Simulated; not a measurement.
# C2H11GaSi2 at 3 levels of theory: results, times and hardware

C2H11GaSi2 (SMILES [CH3][Ga]([SiH3])[CH2][SiH3]) has 16 atoms, and is taken here as neutral and with spin multiplicity 1. A run at the CCSD(T)/def2-SVP level (151 basis functions) needed 48 s, on 2 threads of an Arm Neoverse V2.

Neighbour distances include: Ga–Si 2.42 Å, Ga–C 1.97 to 1.98 Å, Si–C 1.88 Å, Si–H 1.50 Å. Single points, computed with an electronic-structure code. Hardware for each run: 2 threads of an Arm Neoverse V2.
- MP2 (def2-TZVPP, 348 functions; 21 frozen orbitals): 16 s; energy −2584.15324 hartree, correlation energy −0.84844 hartree
- CCSD(T) (def2-SVP, 151 functions; 21 frozen orbitals): 48 s; energy −2583.56994 hartree, correlation energy −0.80620 hartree

No cost ratio is given, since the runs differ in settings.

Another geometry was used too. Neighbour distances include: Ga–Si 2.42 Å, Ga–C 2.05 to 2.06 Å, Si–C 1.90 Å, Si–H 1.47 to 1.48 Å. Single point, computed with an electronic-structure code. Settings: def2-SVP (151 functions); no search from other starts. r²SCAN-D4 took 3.6 s on 2 threads of an Arm Neoverse V2. Result: energy −2586.06005 hartree, HOMO–LUMO gap 4.23 eV.

The CCSD(T)/def2-SVP run was launched with `dft run input.yaml --threads 2 --pin off --max-ram 5220MiB --events-out events.jsonl --progress --plain --runs-dir runs`.

Times are wall-clock times, each measured once on a host shared with other jobs, which makes it rough. The times of the program are those of a development build of December 2026. Unless noted, its times include a search for a lower state from other starts. Results belong to these settings; their convergence is not shown here.
